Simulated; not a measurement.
# CuGeSiH3: results and run times by method

CuGeSiH3 has 6 atoms, and is taken here as neutral and with spin multiplicity 1. A run at the r²SCAN-D4/def2-SVP level (96 basis functions) took 1.7 s, on 2 threads of an Intel Xeon Platinum 8488C (Sapphire Rapids).

Neighbour distances include: Cu–Ge 2.62 Å, Ge–Si 2.85 Å, Cu–Si 2.31 Å, Ge–H 1.69 to 1.70 Å. Single points, computed with an electronic-structure code. Each run used 2 threads of an Intel Xeon Platinum 8488C (Sapphire Rapids).

| Method | Basis | Energy (hartree) | HOMO–LUMO gap (eV) | Wall time | Notes |
| --- | --- | --- | --- | --- | --- |
| r²SCAN-D4 | def2-SVP (96 functions) | −4008.06911 | 1.14 | 1.7 s | no search from other starts |
| HF | STO-3G (48 functions) | −3959.28015 | – | 3.9 s |  |

No ratio is drawn from the two times, since the runs differ in settings.

The r²SCAN-D4/def2-SVP run was launched with `dft run input.yaml --threads 2 --pin off --max-ram 4350MiB --events-out events.jsonl --progress --plain --runs-dir runs`.

Times are wall-clock times, each measured once on a shared host, where other jobs can slow it. The program was a development build of December 2026, and later builds may differ in speed. Unless noted, its times include a search for a lower state from other starts. The results hold for the settings shown, and need not be converged.
